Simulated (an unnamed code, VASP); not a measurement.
# What PBE and r²SCAN cost for WS2

The system is a crystal of composition WS2. A run at the r²SCAN level (6 atoms, 4×4×8 k mesh) took 3.9 min in VASP, with 1 MPI rank on an AMD EPYC 9R45 (Zen 5). Every run below took under five minutes.

Cell: 6 atoms, space group P4_2/mnm, edges of 5.834, 5.834 and 3.240 Å, angles of 90°, 18.38 Å³ per atom. Single points with forces, stress and fields on a grid, computed with VASP 6.6.1. Settings: a 4×4×8 k mesh; no spin polarisation.

| Method | Basis | Gap (eV) | Pressure (GPa) | Largest force (eV/Å) | Wall time | Hardware |
| --- | --- | --- | --- | --- | --- | --- |
| PBE | PAW (S, W_sv), 500 eV | none | 2.0 | 0.098 | 83 s | 1 MPI rank, Intel Xeon |
| r²SCAN | PAW (S, W_sv), 520 eV | none | 0.1 | 0.000 | 3.9 min | 1 MPI rank, AMD EPYC 9R45 (Zen 5) |

No cost ratio is given, since the runs differ in hardware and settings. The time of r²SCAN includes a first step with PBE, which took 51 s.

Starting cell: 6 atoms, space group P4_2/mnm, edges of 5.823, 5.823 and 3.179 Å, angles of 90°, 17.97 Å³ per atom. Relaxation of cell and atoms, run with the unnamed code. Settings: plane waves to 500 eV with PAW; a 4×4×8 k mesh; no spin polarisation; r²SCAN+rVV10. Result: relaxed volume 18.24 Å³/atom, no gap.

Each step of the r²SCAN run was launched with `mpirun -np 1 vasp_std > vasp.out`.

Each time is the wall time of a single run on a shared host, where other jobs can slow it. Results belong to these settings; their convergence is not shown here.
